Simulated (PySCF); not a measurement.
# Timings for C3H8O3Si: PBE0 and B3LYP

C3H8O3Si (SMILES CO[SiH2]OCC=O) has 15 atoms, and is taken here as neutral and with spin multiplicity 1. An NMR calculation at the B3LYP/pcSseg-1 level (166 basis functions) took 12 s in PySCF, on 1 thread of an Intel Xeon 6975P-C (Granite Rapids). Every run below took under a minute.

Neighbour distances include: Si–O 1.65 to 1.66 Å, C–O 1.20 to 1.40 Å, C–C 1.51 Å, Si–H 1.48 to 1.50 Å. NMR calculations, computed with PySCF 2.14.0 (with in-house routines). Settings: pcSseg-1 (166 functions); density fitting. Each run used 1 thread of an Intel Xeon 6975P-C (Granite Rapids).

| Method | Mean C shielding (ppm) | Mean H shielding (ppm) | HOMO–LUMO gap (eV) | Wall time | Notes |
| --- | --- | --- | --- | --- | --- |
| B3LYP | 67.4 | 26.54 | 6.21 | 12 s |  |
| PBE0 | 73.1 | 26.42 | 6.72 | 14 s | also field gradients |

No cost ratio is given, since the runs differ in settings.

Times are wall-clock times, each measured once on a shared host, where other jobs can slow it. The results hold for the settings shown, and need not be converged.
